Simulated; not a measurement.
What PBE and CCSD(T) cost for H2SeO2

H2SeO2 has 5 atoms, and is taken here as neutral and with spin multiplicity 1. A run at the CCSD(T)/def2-TZVPP level (138 basis functions) took 30 s, on 2 threads of an Arm Neoverse V2. Every run below took under a minute.

Neighbour distances: Se–O 1.80 Å, O–O 1.43 Å, Se–H 1.48 Å, O–H 0.97 Å. Single points, run with an electronic-structure code. Settings: def2-TZVPP (138 functions). Each one ran with 2 threads of an Arm Neoverse V2.

Method     Energy (hartree)  Correlation energy (hartree)  HOMO–LUMO gap (eV)  Wall time  Notes
PBE-D4     −2552.64771       –                             –                   1.4 s
r²SCAN-D4  −2553.06668       –                             –                   3.1 s
B3LYP-D4   −2553.19173       –                             –                   2.0 s
PBE0-D4    −2552.70726       –                             5.66                1.9 s
ωB97M-V    −2552.96945       –                             –                   6.0 s
CCSD(T)    −2551.46038       −0.80146                      –                   30 s       11 frozen orbitals

With matching settings and hardware, r²SCAN-D4 took about 2.3 times as long as PBE-D4, ωB97M-V about 4.5 times and CCSD(T) about 22 times.

The CCSD(T) run was launched with:
    dft run in.yaml --threads 2 --pin off --events-out ev --progress --plain --max-ram 4352MiB

Each time is the wall time of a single run on a shared host, where other jobs can slow it. The program was a development build of December 2026, and later builds may differ in speed. Unless noted, its times include a search for a lower state from other starts. The results hold for the settings shown, and need not be converged.
